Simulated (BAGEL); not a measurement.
# Timings for ScCl2F: HF, B3LYP and more

ScCl2F (SMILES [F][Sc]([Cl])[Cl]) has 4 atoms, and is taken here as neutral and with spin multiplicity 1. A run at the B3LYP/cc-pVDZ level (93 basis functions) finished in 7.5 s in BAGEL, on 1 thread of an Arm Neoverse V2. Every run below took under ten seconds.

Neighbour distances: Sc–Cl 2.28 Å, Sc–F 1.81 Å. Single points, computed with BAGEL 1.2.2. Settings: cc-pVDZ (93 functions); density fitting with qzvpp-jkfit. Hardware for each run: 1 thread of an Arm Neoverse V2.

| Method | Energy (hartree) | HOMO–LUMO gap (eV) | Dipole (D) | Wall time |
| --- | --- | --- | --- | --- |
| HF | −1778.50862 | 12.46 | 0.36 | 2.7 s |
| B3LYP | −1781.28722 | 5.46 | 0.50 | 7.5 s |
| PBE0 | −1780.65346 | 6.13 | 0.52 | 6.9 s |

No ratio to HF is drawn for B3LYP or PBE0, because of a very short run.

The B3LYP run was launched with `BAGEL_NUM_THREADS=1 BAGEL dft.json > dft.out`.

Each time is the wall time of a single run on a shared host, where other jobs can slow it. Results belong to these settings; their convergence is not shown here.
